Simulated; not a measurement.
# The cost of calculations on C11H22S

C11H22S (SMILES C=CCCCCCCCCCS) has 34 atoms, and is taken here as neutral and with spin multiplicity 1. A run at the MP2/def2-SVP level (282 basis functions) finished in 11 s, on 4 threads of an Arm Neoverse V2, building on an earlier run.

Neighbour distances: C–S 1.83 Å, C–C 1.34 to 1.53 Å, S–H 1.35 Å, C–H 1.09 to 1.11 Å. Single points, computed with an electronic-structure code. Settings: no search from other starts. Each one ran with 4 threads of an Arm Neoverse V2.

| Method | Basis | Energy (hartree) | Correlation energy (hartree) | HOMO–LUMO gap (eV) | Dipole (D) | Wall time | Notes |
| --- | --- | --- | --- | --- | --- | --- | --- |
| PBE-D4 | def2-SVP (282 functions) | −829.39626 | – | 4.75 | – | 5.5 s | started from an earlier run |
| r²SCAN-D4 | def2-TZVP (510 functions) | −830.46261 | – | 5.26 | 1.81 | 23 s | started from an earlier run; also forces |
| HF | 6-31G (156 functions) | −826.63634 | – | 14.41 | – | 2.2 s |  |
| B3LYP-D4 | 6-31G (156 functions) | −830.50898 | – | 7.09 | – | 4.1 s |  |
| PBE0-D4 | def2-SVP (282 functions) | −829.51819 | – | 7.13 | – | 11 s | started from an earlier run |
| B2PLYP | 6-31G (156 functions) | −829.53950 | – | – | – | 19 s | 16 frozen orbitals |
| MP2 | def2-SVP (282 functions) | −828.13394 | −1.69304 | – | – | 11 s | 16 frozen orbitals; started from an earlier run |

At the same numerical settings on the same kind of machine, B3LYP-D4/6-31G took about 1.9 times as long as HF/6-31G. No ratio to HF/6-31G is drawn for PBE0-D4/def2-SVP, B2PLYP/6-31G or MP2/def2-SVP, since the runs differ in settings.

The MP2/def2-SVP run was launched with `dft run in.yaml --threads 4 --pin off --events-out ev --progress --plain --max-ram 6963MiB`.

Times are wall-clock times, each measured once on a shared host, where other jobs can slow it. The times of the program are those of a development build of December 2026. The results hold for the settings shown, and need not be converged.
